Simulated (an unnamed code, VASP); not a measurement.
# PdAgF3: results and run times by method

The system is a crystal of composition PdAgF3. A relaxation of cell and atoms at the r²SCAN+rVV10 level (5 atoms, 6×6×6 k mesh) finished in 70 s in the unnamed code, on 2 threads of an Intel Xeon at 2.5 GHz (Skylake/Cascade Lake).

Starting cell: 5 atoms, space group Pm-3m, edges of 4.159 Å, angles of 90°, 14.39 Å³ per atom. Relaxation of cell and atoms, computed with the unnamed code. Settings: plane waves to 500 eV with PAW; a 6×6×6 k mesh; no spin polarisation. r²SCAN+rVV10 took 70 s on 2 threads of an Intel Xeon at 2.5 GHz (Skylake/Cascade Lake). Result: relaxed volume 14.34 Å³/atom, no gap.

The cell is the same as at the start above. Single point with fields on a grid, computed with VASP 6.6.1. Settings: plane waves to 520 eV with PAW (Ag, F, Pd); a 6×6×6 k mesh; no spin polarisation; PBEsol with 1 MPI rank on an Intel Xeon (Emerald Rapids). Result: no gap, pressure −0.2 GPa.

The r²SCAN+rVV10 run was launched with `dft run input.yaml --threads 2 --pin off --max-ram 2211MiB --backend cpu --events-out ev --progress --plain --runs-dir out`.

Times are wall-clock times, each measured once on a shared host, where other jobs can slow it. The unnamed code was a development build of December 2026, and later builds may differ in speed. The results hold for the settings shown, and need not be converged.
